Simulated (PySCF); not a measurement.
# C4H4Cl2 at 2 levels of theory: results, times and hardware

C4H4Cl2 (SMILES ClC1=C(Cl)CC1) has 10 atoms, and is taken here as neutral and with spin multiplicity 1. A run at the PBE0/def2-SVP level (112 basis functions) took 3.1 s in PySCF, on 1 thread of an Arm Neoverse V2.

Neighbour distances: C–Cl 1.70 Å, C–C 1.33 to 1.55 Å, C–H 1.09 Å. NMR calculation, computed with PySCF 2.14.0 (with in-house routines). Settings: pcSseg-1 (136 functions); density fitting; continuum solvent, dimethylsulfoxide. WP04 took 8.4 s on 1 thread of an Arm Neoverse V2. Result: mean C shielding 85.4 ppm, mean H shielding 29.24 ppm, HOMO–LUMO gap 6.01 eV.

The geometry is the same as above. Single point, run with PySCF 2.14.0 (with in-house routines). Settings: def2-SVP (112 functions); density fitting; continuum solvent, dimethylsulfoxide. PBE0 took 3.1 s on 1 thread of an Arm Neoverse V2. Result: energy −1074.29869 hartree, HOMO–LUMO gap 7.04 eV, dipole 2.60 D.

Times are wall-clock times, each measured once on a shared host, where other jobs can slow it. The results hold for the settings shown, and need not be converged.
